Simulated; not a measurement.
# CH7ClSi3: results and run times by method

CH7ClSi3 (SMILES C[SiH]1[SiH2][SiH]1Cl) has 12 atoms, and is taken here as neutral and with spin multiplicity 1. A run at the CCSD(T)/def2-TZVPP level (297 basis functions) finished in 4.2 min, on 4 threads of an Arm Neoverse V1. Every run below took under five minutes.

Neighbour distances include: Si–Cl 2.06 Å, Si–Si 2.33 to 2.35 Å, Si–C 1.87 Å, Si–H 1.48 to 1.49 Å. Single points, computed with an electronic-structure code. Hardware for each run: 4 threads of an Arm Neoverse V1.

| Method | Basis | Energy (hartree) | Correlation energy (hartree) | HOMO–LUMO gap (eV) | Dipole (D) | Wall time | Notes |
| --- | --- | --- | --- | --- | --- | --- | --- |
| PBE-D4 | def2-TZVPP (297 functions) | −1370.39053 | – | 3.31 | 1.67 | 4.0 s | also forces |
| r²SCAN-D4 | def2-TZVPP (297 functions) | −1370.94423 | – | 3.68 | 1.72 | 8.0 s | also forces |
| B3LYP-D4 | def2-TZVPP (297 functions) | −1371.17200 | – | 4.85 | 1.71 | 9.0 s | also forces |
| PBE0-D4 | def2-TZVPP (297 functions) | −1370.52070 | – | 5.13 | – | 6.0 s |  |
| ωB97X-V | def2-TZVPP (297 functions) | −1370.85645 | – | 9.37 | – | 14 s |  |
| B2PLYP | def2-TZVPP (297 functions) | −1370.53276 | – | – | – | 9.0 s | 21 frozen orbitals |
| MP2 | def2-QZVPP (547 functions) | −1369.13669 | −0.78410 | – | – | 36 s | 21 frozen orbitals |
| CCSD(T) | def2-TZVPP (297 functions) | −1369.14743 | −0.83547 | – | – | 4.2 min | 21 frozen orbitals |

At the same numerical settings on the same kind of machine, r²SCAN-D4/def2-TZVPP took about 2.0 times as long as PBE-D4/def2-TZVPP, and B3LYP-D4/def2-TZVPP about 2.3 times. No ratio to PBE-D4/def2-TZVPP is drawn for the other higher levels, since the runs differ in settings.

The CCSD(T)/def2-TZVPP run was launched with `dft run in.yaml --threads 4 --pin off --events-out ev --progress --plain --max-ram 10444MiB`.

Each time is the wall time of a single run on a shared host, where other jobs can slow it. The program was a development build of December 2026, and later builds may differ in speed. Unless noted, its times include a search for a lower state from other starts. The results hold for the settings shown, and need not be converged.
